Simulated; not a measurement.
# The cost of calculations on GeH4OClF

GeH4OClF has 8 atoms, and is taken here as neutral and with spin multiplicity 1. A geometry optimisation at the B3LYP/def2-SVP level (98 basis functions) needed 31 s, on 2 threads of an Arm Neoverse V1.

Neighbour distances at the start include: Ge–Cl 2.17 Å, Ge–O 1.78 Å, Ge–H 1.52 to 1.54 Å, F–H 0.93 Å. No bond of normal length joins GeH3OCl and HF, which come within 2.20 Å. Geometry optimisation, computed with an electronic-structure code. Settings: def2-SVP (98 functions). B3LYP took 31 s on 2 threads of an Arm Neoverse V1. Result: energy −2714.25271 hartree, dipole 3.65 D.

Neighbour distances at the start include: Ge–Cl 2.20 Å, Ge–O 1.79 Å, Ge–H 1.54 Å, F–H 0.93 Å. No bond of normal length joins GeH3OCl and HF, which come within 2.20 Å. Geometry optimisation, run with an electronic-structure code. Settings: def2-SVP (98 functions). PBE took 12 s on 2 threads of an Intel Xeon Platinum 8375C (Ice Lake). Result: energy −2713.50846 hartree, dipole 1.39 D.

The B3LYP run was launched with `dft run input.yaml --threads 2 --pin off --max-ram 3072MiB --backend cpu --events-out ev --progress --plain --runs-dir out`.

Times are wall-clock times, each measured once on a host shared with other jobs, which makes it rough. The times of the program are those of a development build of December 2026. Unless noted, its times include a search for a lower state from other starts. The results hold for the settings shown, and need not be converged.
